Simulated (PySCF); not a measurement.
# How long does PBE0 take for C18H16Ge?

C18H16Ge (SMILES [CH3][Ge]1([CH3])[CH]=c2c(c3ccccc3c3ccccc23)=[CH]1) has 35 atoms, and is taken here as neutral and with spin multiplicity 1. An NMR calculation at the PBE0/pcSseg-1 level (427 basis functions) took 54 s in PySCF, on 2 threads of an Arm Neoverse V1.

Neighbour distances: Ge–C 1.95 to 1.99 Å, C–C 1.35 to 1.48 Å, C–H 1.08 to 1.09 Å. NMR calculations, computed with PySCF 2.14.0 (with in-house routines). Settings: density fitting.
- LC-ωPBE (3-21G, 216 functions): 30 s on 1 thread of an Arm Neoverse V2; mean C shielding 106.0 ppm, mean H shielding 28.27 ppm, HOMO–LUMO gap 8.14 eV
- PBE0 (pcSseg-1, 427 functions): 54 s on 2 threads of an Arm Neoverse V1; mean C shielding 66.4 ppm, mean H shielding 26.65 ppm, HOMO–LUMO gap 3.73 eV

No ratio is drawn from the two times, since the runs differ in hardware and settings.

Times are wall-clock times, each measured once on a host shared with other jobs, which makes it rough. Results belong to these settings; their convergence is not shown here.
